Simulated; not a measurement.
# How long does CCSD(T) take for C4H9B?

C4H9B (SMILES CC1CBC1) has 14 atoms, and is taken here as neutral and with spin multiplicity 1. A run at the CCSD(T)/def2-TZVPP level (281 basis functions) finished in 3.1 min, on 4 threads of an Arm Neoverse V2. Every run below took under five minutes.

Neighbour distances: C–C 1.51 to 1.56 Å, B–C 1.57 Å, C–H 1.09 to 1.10 Å, B–H 1.20 Å. Single points, computed with an electronic-structure code. Hardware for each run: 4 threads of an Arm Neoverse V2.

| Method | Basis | Energy (hartree) | Correlation energy (hartree) | HOMO–LUMO gap (eV) | Dipole (D) | Wall time | Notes |
| --- | --- | --- | --- | --- | --- | --- | --- |
| LDA | def2-TZVPP (281 functions) | −180.92685 | – | 4.39 | – | 1.2 s |  |
| BLYP-D4 | def2-TZVPP (281 functions) | −182.62477 | – | 4.61 | – | 2.1 s |  |
| B97M-V | def2-TZVPP (281 functions) | −182.73664 | – | 5.22 | – | 8.5 s |  |
| r²SCAN-D4 | def2-TZVPP (281 functions) | −182.59926 | – | 5.18 | 0.58 | 4.4 s | also forces |
| CAM-B3LYP-D4 | def2-TZVPP (281 functions) | −182.61128 | – | 9.38 | – | 3.0 s |  |
| HSE06-D4 | def2-TZVPP (281 functions) | −182.48012 | – | 6.08 | – | 2.7 s |  |
| PBE0-D4 | def2-TZVPP (281 functions) | −182.49292 | – | 6.87 | – | 3.3 s |  |
| PBE-QIDH | def2-TZVPP (281 functions) | −182.45913 | – | – | – | 5.5 s | 5 frozen orbitals |
| MP2 | def2-QZVPP (555 functions) | −182.26479 | −0.83605 | – | – | 34 s | 5 frozen orbitals |
| RPA@PBE | def2-TZVPP (281 functions) | −182.71547 | −1.33997 | – | – | 5.5 s | 5 frozen orbitals |
| CCSD(T) | def2-TZVPP (281 functions) | −182.29302 | −0.87267 | – | – | 3.1 min | 5 frozen orbitals |

At the same numerical settings on the same kind of machine, PBE-QIDH/def2-TZVPP took about 4.6 times as long as LDA/def2-TZVPP, RPA@PBE/def2-TZVPP about 4.6 times and CCSD(T)/def2-TZVPP about 150 times. No ratio to LDA/def2-TZVPP is drawn for r²SCAN-D4/def2-TZVPP or MP2/def2-QZVPP, since the runs differ in settings.

The CCSD(T)/def2-TZVPP run was launched with `dft run in.yaml --threads 4 --pin off --events-out ev --progress --plain --max-ram 10444MiB`.

Each time is the wall time of a single run on a shared host, where other jobs can slow it. The times of the program are those of a development build of December 2026. Unless noted, its times include a search for a lower state from other starts. Results belong to these settings; their convergence is not shown here.
